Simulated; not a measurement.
# Timings for CH4F2NSi: r²SCAN, CCSD(T) and more

CH4F2NSi (SMILES [CH2]N[SiH](F)F) has 9 atoms, and is taken here as neutral and with spin multiplicity 2. A run at the CCSD(T)/def2-SVP level (94 basis functions) took 15 s, on 2 threads of an Intel Xeon 6975P-C (Granite Rapids).

Neighbour distances include: Si–F 1.60 to 1.61 Å, Si–N 1.72 Å, C–N 1.40 Å, Si–H 1.47 Å. Single points, computed with an electronic-structure code. Settings: unrestricted. Each one ran with 2 threads of an Intel Xeon 6975P-C (Granite Rapids).
- MP2 (def2-TZVPP, 222 functions; 9 frozen orbitals): 4.8 s; energy −583.69800 hartree, correlation energy −0.96897 hartree
- CCSD(T) (def2-SVP, 94 functions; 9 frozen orbitals): 15 s; energy −583.04137 hartree, correlation energy −0.79649 hartree

No cost ratio is given, since the runs differ in settings.

Another geometry was used too. Neighbour distances include: Si–F 1.59 Å, Si–N 1.86 Å, C–N 1.28 Å, Si–H 1.46 Å. Single point, run with an electronic-structure code. Settings: def2-TZVPD (233 functions); unrestricted; no search from other starts. PBE0 took 9.3 s on 1 thread of an Intel Xeon Platinum 8488C (Sapphire Rapids). Result: energy −584.23965 hartree.

Another geometry was used too. Neighbour distances include: Si–F 1.60 Å, Si–N 1.72 Å, C–N 1.37 Å, Si–H 1.44 Å. Single point, run with an electronic-structure code. Settings: def2-SVP (94 functions); unrestricted; no search from other starts. r²SCAN-D4 took 1.6 s on 2 threads of an Intel Xeon 6975P-C (Granite Rapids). Result: energy −584.04921 hartree.

The CCSD(T)/def2-SVP run was launched with `dft run input.yaml --threads 2 --pin off --max-ram 4350MiB --events-out events.jsonl --progress --plain --runs-dir runs`.

Each time is the wall time of a single run on a host shared with other jobs, which makes it rough. The program was a development build of December 2026, and later builds may differ in speed. Unless noted, its times include a search for a lower state from other starts. The results hold for the settings shown, and need not be converged.
